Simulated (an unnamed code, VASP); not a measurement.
# Timings for In11Ga5N16: HSE06 and more

The system is an interface cell of composition In11Ga5N16. A run at the HSE06 level (32 atoms, 4×4×1 k mesh) took 31 s in the unnamed code, on one NVIDIA GB300 GPU and 8 threads of an Arm Neoverse V2.

Cell: 32 atoms, edges of 3.181, 3.181 and 41.802 Å, angles of 90°. Single points with forces, populations and analysis of states, computed with the unnamed code. Settings: a 4×4×1 k mesh; no spin polarisation. Each run used one NVIDIA GB300 GPU and 8 threads of an Arm Neoverse V2.
- r²SCAN (plane waves to 500 eV with PAW): 3.4 s; no gap, largest force 0.075 eV/Å
- HSE06 (plane waves to 420 eV with PAW): 31 s; gap 0.63 eV, largest force 0.120 eV/Å

No cost ratio is given, since the runs differ in settings.

The cell is the same as above. Single point with forces, stress and fields on a grid, run with VASP 6.6.1. Settings: plane waves to 520 eV with PAW (Ga_d, In_d, N); a 6×6×1 k mesh; no spin polarisation. PBEsol result: no gap, largest force 0.035 eV/Å.

Times are wall-clock times, each measured once on a host shared with other jobs, which makes it rough. Other jobs may have used the GPU too. The times of the unnamed code are those of a development build of December 2026. Gaps lie between the cell's highest filled and lowest empty level on the k mesh. The 4×4×1 mesh is coarse, and a denser one would cost more. Results belong to these settings; their convergence is not shown here.
